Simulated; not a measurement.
# C4H10SSi at 3 levels of theory: results, times and hardware

C4H10SSi (SMILES C[Si]1(C)CCS1) has 16 atoms, and is taken here as neutral and with spin multiplicity 1. A run at the CCSD(T)/def2-SVP level (142 basis functions) finished in 18 s, on 4 threads of an Arm Neoverse V2.

Neighbour distances include: Si–S 2.18 Å, C–S 1.88 Å, Si–C 1.89 to 1.91 Å, C–C 1.55 Å. Single points, computed with an electronic-structure code. Each run used 4 threads of an Arm Neoverse V2.

| Method | Basis | Energy (hartree) | Correlation energy (hartree) | Wall time | Notes |
| --- | --- | --- | --- | --- | --- |
| MP2 | def2-TZVPP (348 functions) | −844.87180 | −0.99345 | 7.8 s | 14 frozen orbitals |
| CCSD(T) | def2-SVP (142 functions) | −844.36265 | −0.89980 | 18 s | 14 frozen orbitals |

No cost ratio is given, since the runs differ in settings.

Another geometry was used too. Neighbour distances include: Si–S 2.18 Å, C–S 1.84 Å, Si–C 1.90 to 1.91 Å, C–C 1.53 Å. Single point, run with an electronic-structure code. Settings: def2-SVP (142 functions); no search from other starts. r²SCAN-D4 took 1.9 s on 4 threads of an Arm Neoverse V2. Result: energy −845.68797 hartree.

The CCSD(T)/def2-SVP run was launched with `dft run input.yaml --threads 4 --pin off --max-ram 7830MiB --events-out events.jsonl --progress --plain --runs-dir runs`.

Each time is the wall time of a single run on a shared host, where other jobs can slow it. The times of the program are those of a development build of December 2026. Unless noted, its times include a search for a lower state from other starts. The results hold for the settings shown, and need not be converged.
